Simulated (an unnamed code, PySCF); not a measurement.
# C6H10: results and run times by method

C6H10 (SMILES C#CCCCC) has 16 atoms, and is taken here as neutral and with spin multiplicity 3, which need not be its ground state. A run at the B2PLYP/6-31G* level (104 basis functions) needed 7.2 min in PySCF, on 1 thread of an Arm Neoverse V2.

Neighbour distances: C–C 1.20 to 1.53 Å, C–H 1.05 to 1.09 Å. Single points, run with PySCF 2.14.0. Settings: 6-31G* (104 functions); unrestricted. Hardware for each run: 1 thread of an Arm Neoverse V2.
- BHLYP: 4.6 min; energy −234.22118 hartree, dipole 0.23 D
- CAM-B3LYP: 5.8 min; energy −234.22017 hartree, dipole 0.26 D
- M06-2X: 8.1 min; energy −234.23973 hartree, dipole 0.17 D
- B2PLYP (6 frozen orbitals): 7.2 min; energy −234.06148 hartree

At the same numerical settings on the same kind of machine, B2PLYP took about 1.6 times as long as BHLYP.

Neighbour distances: C–C 1.20 to 1.53 Å, C–H 1.05 to 1.09 Å. Single point, computed with the unnamed code. Settings: def2-SVP (134 functions); unrestricted; no search from other starts. r²SCAN-D4 result: energy −234.05912 hartree.

The B2PLYP/6-31G* run was launched with `OMP_NUM_THREADS=1 python run.py`.

Times are wall-clock times, each measured once on a host shared with other jobs, which makes it rough. The results hold for the settings shown, and need not be converged.
